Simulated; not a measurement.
What r²SCAN and HSE06 cost for TiH3S3Cl

TiH3S3Cl (SMILES [SH][Ti]([SH])([SH])[Cl]) has 8 atoms, and is taken here as neutral and with spin multiplicity 3, which need not be its ground state. A run at the HSE06-D3(BJ)-ATM/aug-pcseg-2 level (350 basis functions) took 6.2 min, on 4 threads of an Arm Neoverse V2. Every run below took under ten minutes.

Neighbour distances: Ti–Cl 2.14 Å, Ti–S 2.39 to 2.40 Å, S–H 1.34 Å. Single points, computed with an electronic-structure code. Settings: unrestricted. Hardware for each run: 2 threads of an Intel Xeon Platinum 8488C (Sapphire Rapids).

Method     Basis                     Energy (hartree)  Wall time  Notes
r²SCAN-D4  def2-SVP (118 functions)  −2505.41364       9.9 s      no search from other starts
HF         STO-3G (57 functions)     −2475.78540       17 s

No ratio is drawn from the two times, since the runs differ in settings.

Another geometry was used too. Neighbour distances: Ti–Cl 2.17 Å, Ti–S 2.27 Å, S–H 1.35 Å. Single point with forces, computed with an electronic-structure code. Settings: aug-pcseg-2 (350 functions); unrestricted. HSE06-D3(BJ)-ATM took 6.2 min on 4 threads of an Arm Neoverse V2. Result: energy −2505.43785 hartree, dipole 3.41 D.

The HSE06-D3(BJ)-ATM/aug-pcseg-2 run was launched with:
    dft run in.yaml --threads 4 --pin off --events-out ev --progress --plain --max-ram 10444MiB

Each time is the wall time of a single run on a shared host, where other jobs can slow it. The program was a development build of December 2026, and later builds may differ in speed. Unless noted, its times include a search for a lower state from other starts. The results hold for the settings shown, and need not be converged.
